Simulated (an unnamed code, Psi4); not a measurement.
How long does CCSD(T) take for InH2Br?

InH2Br has 4 atoms, and is taken here as neutral and with spin multiplicity 1. A run at the CCSD(T)/def2-TZVPP level (126 basis functions) finished in 8.0 s in the unnamed code, on 4 threads of an Arm Neoverse V2, building on an earlier run. Every run below took under a minute.

Neighbour distances: In–Br 2.49 Å, In–H 1.70 Å. Single points, computed with the unnamed code. Settings: no search from other starts; core potential; started from an earlier run. Each run used 4 threads of an Arm Neoverse V2.

Method      Basis                       Energy (hartree)  Correlation energy (hartree)  HOMO–LUMO gap (eV)  Dipole (D)  Wall time  Notes
BLYP-D4     def2-TZVP (110 functions)   −2765.50491       –                             3.72                –           0.75 s
PBE-D4      def2-TZVP (110 functions)   −2765.13451       –                             3.85                2.57        0.75 s     also forces
B97M-V      def2-TZVP (110 functions)   −2765.06778       –                             4.24                –           2.5 s
r²SCAN-D4   def2-TZVP (110 functions)   −2765.57992       –                             4.42                –           1.4 s
HF          def2-TZVP (110 functions)   −2762.83189       –                             11.04               –           0.45 s
r²SCAN0-D4  def2-TZVP (110 functions)   −2765.54603       –                             6.15                –           1.6 s
ωB97M-V     def2-TZVP (110 functions)   −2765.32090       –                             9.49                –           2.7 s
ωB97X-V     def2-TZVP (110 functions)   −2765.26847       –                             9.89                –           2.4 s
PBE-QIDH    def2-TZVP (110 functions)   −2764.70811       –                             –                   –           1.4 s      13 frozen orbitals
MP2         def2-TZVP (110 functions)   −2763.38778       −0.55583                      –                   –           0.65 s     13 frozen orbitals
RPA@PBE     def2-TZVP (110 functions)   −2763.62118       −0.82822                      –                   –           1.2 s      13 frozen orbitals
CCSD(T)     def2-TZVPP (126 functions)  −2763.42336       −0.59115                      –                   –           8.0 s      13 frozen orbitals

No ratio to PBE-D4/def2-TZVP is drawn for the higher levels, since the runs differ in settings.

Neighbour distances at the start: In–Br 2.53 Å, In–H 1.73 Å. Geometry optimisations, run with the unnamed code. Settings: def2-TZVP (110 functions); core potential.

Method   Energy (hartree)  Correlation energy (hartree)  Dipole (D)  Wall time  Hardware
PBE0-D4  −2765.22646       –                             2.70        8.0 s      4 threads, Intel Xeon Platinum 8259CL (Cascade Lake)
MP2      −2763.38798       −0.55649                      –           21 s       1 thread, Intel Xeon 6975P-C (Granite Rapids)

No ratio is drawn from the two times, since the runs differ in hardware and settings.

Another geometry was used too. Neighbour distances: In–Br 2.48 Å, In–H 1.71 Å. Single points, computed with Psi4 1.11. Settings: density fitting; core potential. Each run used 2 threads of an AMD EPYC (Zen 3).

Method     Basis                       Energy (hartree)  Correlation energy (hartree)  HOMO–LUMO gap (eV)  Dipole (D)  Notes
PBE-D4     def2-TZVPP (126 functions)  −2765.13490       –                             3.86                2.51
r²SCAN-D4  def2-TZVPP (126 functions)  −2765.58075       –                             4.43                2.67
ωB97M-V    def2-TZVPP (126 functions)  −2765.32137       –                             9.53                2.78
MP2        def2-QZVPP (231 functions)  −2763.95293       −1.06986                      –                   –           13 frozen orbitals; density fitting for correlation

No ratio to PBE-D4/def2-TZVPP is drawn for r²SCAN-D4/def2-TZVPP, ωB97M-V/def2-TZVPP or MP2/def2-QZVPP, since the runs differ in settings.

The CCSD(T)/def2-TZVPP run was launched with:
    dft run in.yaml --threads 4 --pin off --events-out ev --progress --plain --max-ram 3916MiB

Times are wall-clock times, each measured once on a shared host, where other jobs can slow it. The unnamed code was a development build of December 2026, and later builds may differ in speed. Unless noted, its times include a search for a lower state from other starts. The results hold for the settings shown, and need not be converged.
